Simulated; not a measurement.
# Timings for ScSi2NH8O2: wPBEh and ωB97X

ScSi2NH8O2 (SMILES [NH2][Sc]([O][SiH3])[O][SiH3]) has 14 atoms, and is taken here as neutral and with spin multiplicity 3, which need not be its ground state. A run at the ωB97X/pcseg-2 level (326 basis functions) finished in 41 s, on one NVIDIA H100 GPU and 2 threads of an AMD EPYC 7R13 (Zen 3).

Neighbour distances include: Sc–O 2.13 Å, Sc–N 2.21 Å, Si–O 1.82 Å, Si–H 1.67 Å. The geometry need not be a minimum. Single point with forces, run with an electronic-structure code. Settings: pcseg-2 (326 functions); unrestricted. ωB97X took 41 s on one NVIDIA H100 GPU and 2 threads of an AMD EPYC 7R13 (Zen 3). Result: energy −1549.76008 hartree, dipole 8.96 D.

Another geometry was used too. Neighbour distances include: Sc–O 1.90 Å, Sc–N 1.97 Å, Si–O 1.63 Å, Si–H 1.49 Å. Single point with forces, run with an electronic-structure code. Settings: cc-pVTZ (338 functions); unrestricted. wPBEh took 24 s on one NVIDIA H100 GPU and 2 threads of an AMD EPYC 7R13 (Zen 3). Result: energy −1549.33077 hartree, dipole 7.15 D.

The ωB97X/pcseg-2 run was launched with `dft run in.yaml --threads 2 --pin off --events-out ev --progress --plain --max-ram 32768MiB --backend cuda --devices 0, --max-vram 18GiB`.

Times are wall-clock times, each measured once on a host shared with other jobs, which makes it rough. Other jobs may have used the GPU too. The times of the program are those of a development build of December 2026. Unless noted, its times include a search for a lower state from other starts. Results belong to these settings; their convergence is not shown here.
